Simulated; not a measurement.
# C5H7BrSi at 3 levels of theory: results, times and hardware

C5H7BrSi (SMILES [SiH3]C1=CC=C(Br)C1) has 14 atoms, and is taken here as neutral and with spin multiplicity 1. A run at the CCSD(T)/def2-SVP level (155 basis functions) took 32 s, on 2 threads of an AMD EPYC 9R45 (Zen 5). Every run below took under a minute.

Neighbour distances include: C–Br 1.87 Å, Si–C 1.86 Å, C–C 1.36 to 1.51 Å, Si–H 1.49 to 1.50 Å. Single points, computed with an electronic-structure code. Each run used 2 threads of an AMD EPYC 9R45 (Zen 5).

| Method | Basis | Energy (hartree) | Correlation energy (hartree) | Wall time | Notes |
| --- | --- | --- | --- | --- | --- |
| MP2 | def2-TZVPP (343 functions) | −3056.00514 | −1.20133 | 11 s | 19 frozen orbitals |
| CCSD(T) | def2-SVP (155 functions) | −3055.26028 | −1.08478 | 32 s | 19 frozen orbitals |

No cost ratio is given, since the runs differ in settings.

Another geometry was used too. Neighbour distances include: C–Br 1.88 Å, Si–C 1.87 Å, C–C 1.34 to 1.50 Å, Si–H 1.46 to 1.47 Å. Single point, run with an electronic-structure code. Settings: def2-SVP (155 functions); no search from other starts. r²SCAN-D4 took 1.7 s on 2 threads of an AMD EPYC 9R45 (Zen 5). Result: energy −3057.65943 hartree, HOMO–LUMO gap 3.65 eV.

The CCSD(T)/def2-SVP run was launched with `dft run input.yaml --threads 2 --pin off --max-ram 5220MiB --events-out events.jsonl --progress --plain --runs-dir runs`.

Times are wall-clock times, each measured once on a host shared with other jobs, which makes it rough. The program was a development build of December 2026, and later builds may differ in speed. Unless noted, its times include a search for a lower state from other starts. The results hold for the settings shown, and need not be converged.
